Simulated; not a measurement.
How long does CCSD(T) take for C2H3Br3?

C2H3Br3 has 8 atoms, and is taken here with a charge of +1 and with spin multiplicity 2. A run at the CCSD(T)/def2-TZVPP level (248 basis functions) finished in 77 s, on one NVIDIA H100 GPU and 2 threads of an AMD EPYC 7R13 (Zen 3). Every run below took under five minutes.

Neighbour distances: C–Br 1.94 Å, C–C 1.51 Å, C–H 1.09 Å. Single points, run with an electronic-structure code. Settings: unrestricted.

Method     Basis                       Energy (hartree)  Correlation energy (hartree)  Wall time  Hardware                                            Notes
PBE-D4     def2-TZVPP (248 functions)  −7798.90857       –                             86 s       2 threads, AMD EPYC 7R13 (Zen 3)
r²SCAN-D4  def2-TZVPP (248 functions)  −7800.06133       –                             2.5 min    2 threads, AMD EPYC 7R13 (Zen 3)
B3LYP-D4   def2-TZVPP (248 functions)  −7800.24381       –                             2.1 min    2 threads, AMD EPYC 7R13 (Zen 3)
PBE0-D4    def2-TZVPP (248 functions)  −7799.16416       –                             50 s       2 threads, AMD EPYC 7R13 (Zen 3)
ωB97M-V    def2-TZVPP (248 functions)  −7799.66275       –                             3.8 min    2 threads, AMD EPYC 7R13 (Zen 3)
B2PLYP     def2-TZVPP (248 functions)  −7798.91886       –                             1.9 min    2 threads, AMD EPYC 7R13 (Zen 3)                    29 frozen orbitals
MP2        def2-QZVPP (471 functions)  −7796.65076       −2.12065                      1.8 min    1 × NVIDIA H100 + 2 threads, AMD EPYC 7R13 (Zen 3)  29 frozen orbitals
CCSD(T)    def2-TZVPP (248 functions)  −7795.61112       −1.23299                      77 s       1 × NVIDIA H100 + 2 threads, AMD EPYC 7R13 (Zen 3)  29 frozen orbitals

No ratio to PBE-D4/def2-TZVPP is drawn for the higher levels, because of different hardware or settings or searches for a lower state.

The CCSD(T)/def2-TZVPP run was launched with:
    dft run in.yaml --threads 2 --pin off --events-out ev --progress --plain --max-ram 32768MiB --backend cuda --devices 0, --max-vram 18GiB

Times are wall-clock times, each measured once on a host shared with other jobs, which makes it rough. Other jobs may have used the GPU too. The program was a development build of December 2026, and later builds may differ in speed. Unless noted, its times include a search for a lower state from other starts. The results hold for the settings shown, and need not be converged.
